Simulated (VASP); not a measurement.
# How long does r²SCAN take for PN2H11SO8?

The system is a periodic cell of composition PN2H11SO8. A run at the r²SCAN level (46 atoms, 4×3×3 k mesh) took 5.6 min in VASP, on one NVIDIA H100 GPU and 4 MPI ranks on an AMD EPYC 7R13 (Zen 3). Every run below took under ten minutes.

Cell: 46 atoms, space group Pc, edges of 7.663, 7.476 and 9.827 Å, angles of 90°, 127.8° and 90°, 9.67 Å³ per atom. Single points with forces, stress and field gradients, run with VASP 6.6.1. Settings: a 4×3×3 k mesh; no spin polarisation.

| Method | Basis | Gap (eV) | Pressure (GPa) | Largest force (eV/Å) | Wall time | Hardware |
| --- | --- | --- | --- | --- | --- | --- |
| PBE | PAW (H, N, O, P, S), 520 eV | 5.19 | 0.0 | 0.159 | 3.6 min | 1 × NVIDIA H100 + 1 MPI rank, AMD EPYC 7R13 (Zen 3) |
| r²SCAN | PAW (H, N, O, P, S), 580 eV | 5.76 | −4.1 | 0.777 | 5.6 min | 1 × NVIDIA H100 + 4 MPI ranks, AMD EPYC 7R13 (Zen 3) |

No ratio is drawn from the two times, since the runs differ in hardware and settings. The time of r²SCAN includes a first step with PBE, which took 2.7 min. A busy host probably lengthened the runs of PBE and r²SCAN.

Each step of the r²SCAN run was launched with `mpirun -np 4 vasp_std > vasp.out`.

Each time is the wall time of a single run on a host shared with other jobs, which makes it rough. Other jobs may have used the GPU too. Gaps are read on the k mesh, which can miss the band edges. Results belong to these settings; their convergence is not shown here.
